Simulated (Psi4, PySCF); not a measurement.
BPH5F: results and run times by method

BPH5F (SMILES [BH3-][PH2+]F) has 8 atoms, and is taken here as neutral and with spin multiplicity 1.

Neighbour distances: P–F 1.62 Å, B–P 1.90 Å, P–H 1.40 Å, B–H 1.19 Å. The geometry need not be a minimum. Single points, run with PySCF 2.14.0.

Method         Basis                    Energy (hartree)  Correlation energy (hartree)  HOMO–LUMO gap (eV)  Dipole (D)  Wall time  Hardware                   Notes
PBE            6-31G* (56 functions)    −468.69921        –                             5.57                3.25        14 s       1 thread, Arm Neoverse V1  also forces
SVWN5          def2-SVP (71 functions)  −466.60388        –                             5.52                3.38        11 s       1 thread, Arm Neoverse V1  also forces
revTPSS-D3(0)  pc-0 (41 functions)      −468.30416        –                             6.74                3.96        4.5 s      1 thread, Arm Neoverse V2
HF             def2-SVP (71 functions)  −467.53963        –                             15.19               3.98        3.0 s      1 thread, Arm Neoverse V1  also forces
B3LYP          6-31G* (59 functions)    −469.04039        –                             7.41                3.41        15 s       1 thread, Arm Neoverse V1  Cartesian functions; also forces
PBE0           def2-SVP (71 functions)  −468.56439        –                             8.00                3.56        17 s       1 thread, Arm Neoverse V1  also forces
MP2            6-31G** (74 functions)   −468.15966        −0.42581                      –                   –           1.0 s      1 thread, Arm Neoverse V2  density fitting with def2-universal-jkfit; Cartesian functions

On like hardware and at like settings, PBE0/def2-SVP took about 1.6 times as long as SVWN5/def2-SVP. No ratio to SVWN5/def2-SVP is drawn for revTPSS-D3(0)/pc-0, B3LYP/6-31G* or MP2/6-31G**, since the runs differ in hardware or settings.

The geometry is the same as above. Single points, computed with Psi4 1.11. Settings: def2-SVPD (107 functions).

Method  Energy (hartree)  Correlation energy (hartree)  HOMO–LUMO gap (eV)  Dipole (D)  Notes
r²SCAN  −468.75810        –                             6.06                3.27        also forces
B3LYP   −468.87557        –                             7.27                3.36        also forces
CCSD    −468.04083        −0.48627                      –                   –           7 frozen orbitals

No ratio to r²SCAN is drawn for B3LYP or CCSD, since the runs differ in hardware or settings.

The CCSD/def2-SVPD run was launched with:
    python bfh5p_ase.py

Each time is the wall time of a single run on a host shared with other jobs, which makes it rough. Results belong to these settings; their convergence is not shown here.
